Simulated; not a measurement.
# Timings for In5Ga3P8: PBEsol and HSE06

The system is a periodic cell of composition In5Ga3P8. A run at the HSE06+SOC level (128 atoms, 1×1×1 k mesh) took 25 min, on one NVIDIA GB200 GPU and 8 threads of an Arm Neoverse V2.

Cell: 128 atoms, space group P1, edges of 16.156 Å, angles of 60°, 23.30 Å³ per atom. Single point with forces, populations and analysis of states, run with an electronic-structure code. Settings: plane waves to 420 eV with PAW; a 1×1×1 k mesh; noncollinear spin. HSE06+SOC took 25 min on one NVIDIA GB200 GPU and 8 threads of an Arm Neoverse V2. Result: gap 1.76 eV, largest force 0.150 eV/Å.

Starting cell: 128 atoms, space group P1, edges of 16.153 Å, angles of 60°, 23.28 Å³ per atom. Relaxation of the atoms and part of the cell, run with an electronic-structure code. Further output: populations. Settings: plane waves to 420 eV with PAW; a 1×1×1 shifted k mesh; no spin polarisation. PBEsol took 8.9 s on one NVIDIA GB200 GPU and 8 threads of an Arm Neoverse V2. Result: relaxed volume 23.30 Å³/atom, gap 1.51 eV.

The HSE06+SOC run was launched with `dft run in.yaml --threads 8 --pin off --max-ram 118750MiB --runs-dir r --events-out ev --progress --plain --backend cuda --devices 0, --max-vram 170GiB`.

Times are wall-clock times, each measured once on a host shared with other jobs, which makes it rough. Other jobs may have used the GPU too. The times of the program are those of a development build of December 2026. With spin, its times can include a search for a lower state. Gaps are read on the k mesh, which can miss the band edges. The results hold for the settings shown, and need not be converged.
